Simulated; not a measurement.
# Timings for CH5FNSi: HF and r²SCAN

CH5FNSi (SMILES F[SiH]1C[NH2+]1) has 9 atoms, and is taken here with a charge of +1 and with spin multiplicity 1. A run at the r²SCAN-D4/def2-SVP level (85 basis functions) needed 2.3 s, on 2 threads of an AMD EPYC 7R43 (Zen 3). Every run below took under ten seconds.

Neighbour distances include: Si–F 1.58 Å, Si–N 1.90 Å, Si–C 1.86 Å, C–N 1.51 Å. Single points, run with an electronic-structure code. Each run used 2 threads of an AMD EPYC 7R43 (Zen 3).
- r²SCAN-D4 (def2-SVP, 85 functions; no search from other starts): 2.3 s; energy −484.60615 hartree, HOMO–LUMO gap 6.61 eV
- HF (STO-3G, 29 functions): 0.29 s; energy −477.54045 hartree

No cost ratio is given, since the runs differ in settings.

The r²SCAN-D4/def2-SVP run was launched with `dft run input.yaml --threads 2 --pin off --max-ram 4350MiB --events-out events.jsonl --progress --plain --runs-dir runs`.

Times are wall-clock times, each measured once on a shared host, where other jobs can slow it. The times of the program are those of a development build of December 2026. Unless noted, its times include a search for a lower state from other starts. The results hold for the settings shown, and need not be converged.
